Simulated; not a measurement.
# C3H11BKN: results and run times by method

C3H11BKN has 17 atoms, and is taken here as neutral and with spin multiplicity 1. A run at the CCSD(T)/def2-SVP level (149 basis functions) needed 37 s, on 2 threads of an Intel Xeon Platinum 8488C (Sapphire Rapids). Every run below took under a minute.

Neighbour distances include: K–N 2.57 Å, K–B 2.72 Å, C–C 1.54 Å, B–N 1.58 Å. Single points, computed with an electronic-structure code. Each one ran with 2 threads of an Intel Xeon Platinum 8488C (Sapphire Rapids).

| Method | Basis | Energy (hartree) | Correlation energy (hartree) | HOMO–LUMO gap (eV) | Dipole (D) | Wall time | Notes |
| --- | --- | --- | --- | --- | --- | --- | --- |
| PBE0 | def2-SVPD (215 functions) | −799.89656 | – | 4.57 | 9.03 | 8.1 s | also forces |
| MP2 | def2-TZVPP (342 functions) | −799.47536 | −1.06292 | – | – | 13 s | 10 frozen orbitals |
| CCSD(T) | def2-SVP (149 functions) | −798.99978 | −0.88017 | – | – | 37 s | 10 frozen orbitals |

No ratio to PBE0/def2-SVPD is drawn for MP2/def2-TZVPP or CCSD(T)/def2-SVP, since the runs differ in settings.

Another geometry was used too. Neighbour distances include: K–N 2.52 Å, K–B 2.48 Å, C–C 1.53 Å, B–N 1.58 Å. Single point, run with an electronic-structure code. Settings: def2-SVP (149 functions); no search from other starts. r²SCAN-D4 took 3.6 s on 2 threads of an Intel Xeon Platinum 8488C (Sapphire Rapids). Result: energy −800.13020 hartree.

The CCSD(T)/def2-SVP run was launched with `dft run input.yaml --threads 2 --pin off --max-ram 4350MiB --events-out events.jsonl --progress --plain --runs-dir runs`.

Each time is the wall time of a single run on a host shared with other jobs, which makes it rough. The program was a development build of December 2026, and later builds may differ in speed. Unless noted, its times include a search for a lower state from other starts. The results hold for the settings shown, and need not be converged.
